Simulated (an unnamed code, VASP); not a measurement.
# The cost of calculations on La12O18

The system is a slab of composition La12O18. A run at the r²SCAN+rVV10 level (30 atoms, 9×9×1 k mesh) needed 11 s in the unnamed code, on one NVIDIA H100 GPU and 4 threads of an AMD EPYC 7R13 (Zen 3).

Cell: 30 atoms, edges of 6.790, 6.790 and 27.958 Å, angles of 90°, 90° and 120°. Single point with forces, computed with the unnamed code. Settings: plane waves to 500 eV with PAW (an earlier set); a 9×9×1 k mesh; no spin polarisation. r²SCAN+rVV10 took 11 s on one NVIDIA H100 GPU and 4 threads of an AMD EPYC 7R13 (Zen 3). Result: gap 3.92 eV, largest force 1.865 eV/Å.

The forces show that the atoms are well away from equilibrium.

Another structure of this composition: 30 atoms, edges of 6.752, 6.752 and 28.979 Å, angles of 90°, 90° and 120°. Single point with forces, stress and fields on a grid, computed with VASP 6.6.1. Settings: plane waves to 520 eV with PAW (La, O); a 6×6×1 k mesh; no spin polarisation; PBEsol. Result: gap 1.48 eV, largest force 4.444 eV/Å.

The forces show that the atoms are well away from equilibrium.

Times are wall-clock times, each measured once on a host shared with other jobs, which makes it rough. Other jobs may have used the GPU too. The times of the unnamed code are those of a development build of December 2026. Gaps lie between the cell's highest filled and lowest empty level on the k mesh. Results belong to these settings; their convergence is not shown here.
